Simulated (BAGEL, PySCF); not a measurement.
# How long does G₀W₀@r2SCAN take for ScHOCl2?

ScHOCl2 (SMILES [OH][Sc]([Cl])[Cl]) has 5 atoms, and is taken here as neutral and with spin multiplicity 1. A run at the G₀W₀@r2SCAN/6-31G* level (86 basis functions) finished in 35 s in PySCF, on 1 thread of an Arm Neoverse V1. Every run below took under a minute.

Neighbour distances: Sc–Cl 2.30 Å, Sc–O 1.83 Å, O–H 0.95 Å. Single points, computed with BAGEL 1.2.2. Settings: cc-pVDZ (98 functions); density fitting with qzvpp-jkfit. Each one ran with 1 thread of an Arm Neoverse V2.

| Method | Energy (hartree) | HOMO–LUMO gap (eV) | Dipole (D) | Wall time |
| --- | --- | --- | --- | --- |
| HF | −1754.50006 | 12.37 | 3.26 | 2.6 s |
| B3LYP | −1757.25191 | 5.47 | 3.28 | 7.8 s |
| PBE0 | −1756.63207 | 6.13 | 3.32 | 7.8 s |

No ratio to HF is drawn for B3LYP or PBE0, because of a very short run.

The geometry is the same as above. Single point, run with PySCF 2.14.0. Settings: 6-31G* (86 functions). G₀W₀@r2SCAN took 35 s on 1 thread of an Arm Neoverse V1. Result: HOMO–LUMO gap 9.79 eV.

The GW gap is that between quasiparticle levels.

The G₀W₀@r2SCAN/6-31G* run was launched with `OMP_NUM_THREADS=1 python input.py`.

Times are wall-clock times, each measured once on a host shared with other jobs, which makes it rough. The results hold for the settings shown, and need not be converged.
